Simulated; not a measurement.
The cost of calculations on GaAl2H

GaAl2H has 4 atoms, and is taken here with a charge of +1 and with spin multiplicity 4, which need not be its ground state. A run at the CCSDT(Q)/cc-pVTZ level (125 basis functions) needed 53 s, on one NVIDIA H100 GPU and 2 threads of an AMD EPYC 7R13 (Zen 3). Every run below took under five minutes.

Neighbour distances: Ga–Al 2.60 Å, Al–Al 2.58 Å, Al–H 1.87 Å. Single points, computed with an electronic-structure code.

Method    Basis                    Energy (hartree)  Correlation energy (hartree)  Wall time  Hardware                                            Notes
PBE       cc-pVDZ (68 functions)   −2409.36619       –                             24 s       1 thread, Arm Neoverse V1                           unrestricted
r²SCAN    cc-pVDZ (68 functions)   −2409.85390       –                             48 s       1 thread, Arm Neoverse V1                           unrestricted; also forces
HF        cc-pVDZ (68 functions)   −2407.31350       –                             4.9 s      1 thread, Arm Neoverse V1                           unrestricted
B3LYP     cc-pVDZ (68 functions)   −2410.00829       –                             13 s       1 thread, Arm Neoverse V1                           unrestricted
ωB97M-V   cc-pVDZ (68 functions)   −2409.77242       –                             51 s       1 thread, Arm Neoverse V1                           unrestricted; also forces
ωB97X-V   cc-pVDZ (68 functions)   −2409.62991       –                             35 s       1 thread, Arm Neoverse V1                           unrestricted
B2PLYP    cc-pVDZ (68 functions)   −2409.26156       –                             9.5 s      1 thread, Arm Neoverse V1                           24 frozen orbitals; unrestricted
MP2       cc-pVDZ (68 functions)   −2407.44993       −0.13643                      7.5 s      1 thread, Arm Neoverse V1                           19 frozen orbitals; unrestricted; also forces
RPA@PBE   cc-pVDZ (68 functions)   −2407.56977       −0.29742                      30 s       1 thread, Arm Neoverse V1                           24 frozen orbitals; unrestricted
CCSD(T)   6-31G* (75 functions)    −2407.19141       −0.15771                      37 s       1 thread, Arm Neoverse V1                           24 frozen orbitals; unrestricted
CCSDT(Q)  cc-pVDZ (68 functions)   −2407.48808       −0.17458                      76 s       1 thread, Arm Neoverse V1                           24 frozen orbitals; unrestricted
CCSDT(Q)  cc-pVTZ (125 functions)  −2407.59763       −0.20897                      53 s       1 × NVIDIA H100 + 2 threads, AMD EPYC 7R13 (Zen 3)  24 frozen orbitals; restricted open-shell

No ratio to PBE/cc-pVDZ is drawn for the higher levels, because of different hardware or settings or searches for a lower state. ⟨S²⟩ of the unrestricted determinant reaches 3.91, against 3.75 for a pure spin state. The T1 diagnostic reaches 0.097, so coupled cluster is less dependable here than usual.

The CCSDT(Q)/cc-pVTZ run was launched with:
    dft run in.yaml --threads 2 --pin off --events-out ev --progress --plain --max-ram 24576MiB --backend cuda --devices 0, --max-vram 18GiB

Each time is the wall time of a single run on a host shared with other jobs, which makes it rough. Other jobs may have used the GPU too. The program was a development build of December 2026, and later builds may differ in speed. Unless noted, its times include a search for a lower state from other starts. Results belong to these settings; their convergence is not shown here.
